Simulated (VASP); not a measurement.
# The cost of calculations on MgZr2O3

The system is a crystal of composition MgZr2O3. A run at the r²SCAN level (6 atoms, 12×12×12 k mesh) took 49 min in VASP, with 1 MPI rank on an Intel Xeon (Emerald Rapids).

Cell: 6 atoms, space group Immm, edges of 5.762 Å, angles of 149.8°, 134.4° and 55.7°, 11.39 Å³ per atom. Single points with forces and stress, run with VASP 6.6.1. Settings: a 12×12×12 k mesh; no spin polarisation. Each one ran with 1 MPI rank on an Intel Xeon (Emerald Rapids).

| Method | Basis | Gap (eV) | Pressure (GPa) | Largest force (eV/Å) | Wall time | Notes |
| --- | --- | --- | --- | --- | --- | --- |
| PBE | PAW (Mg, O, Zr_sv), 600 eV | none | −0.2 | 0.034 | 11 min |  |
| r²SCAN | PAW (Mg, O, Zr_sv), 660 eV | none | −3.9 | 0.209 | 49 min | also fields on a grid |

No ratio is drawn from the two times, since the runs differ in settings. The time of r²SCAN includes a first step with PBE, which took 14 min.

Each step of the r²SCAN run was launched with `mpirun -np 1 vasp_std > vasp.out`.

Times are wall-clock times, each measured once on a host shared with other jobs, which makes it rough. Results belong to these settings; their convergence is not shown here.
